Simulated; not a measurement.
How long does HSE06 take for HfCu31O16?

The system is a supercell of composition HfCu31O16 with a charge of +1 per cell. A run at the HSE06 level (48 atoms, 1×1×1 shifted k mesh) finished in 17 s, on one NVIDIA GB200 GPU and 8 threads of an Arm Neoverse V2. Every run below took under a minute.

Cell: 48 atoms, edges of 8.445 Å, angles of 90°, 12.55 Å³ per atom. Single points with forces, populations and analysis of states, run with an electronic-structure code. Settings: a 1×1×1 shifted k mesh; no spin polarisation; symmetry off. Hardware for each run: one NVIDIA GB200 GPU and 8 threads of an Arm Neoverse V2.

Method  Basis        Gap (eV)  Largest force (eV/Å)  Wall time
r²SCAN  PAW, 500 eV  0.56      0.097                 3.2 s
HSE06   PAW, 420 eV  1.12      0.523                 17 s

No cost ratio is given, since the runs differ in settings. At one k point in this cell, the results of HSE06 may be off.

The HSE06 run was launched with:
    dft run in.yaml --threads 8 --pin off --max-ram 118750MiB --runs-dir r --events-out ev --progress --plain --backend cuda --devices 0, --max-vram 170GiB

Times are wall-clock times, each measured once on a host shared with other jobs, which makes it rough. Other jobs may have used the GPU too. The program was a development build of December 2026, and later builds may differ in speed. Gaps lie between the cell's highest filled and lowest empty level on the k mesh. The 1×1×1 mesh is coarse, and a denser one would cost more. The results hold for the settings shown, and need not be converged.
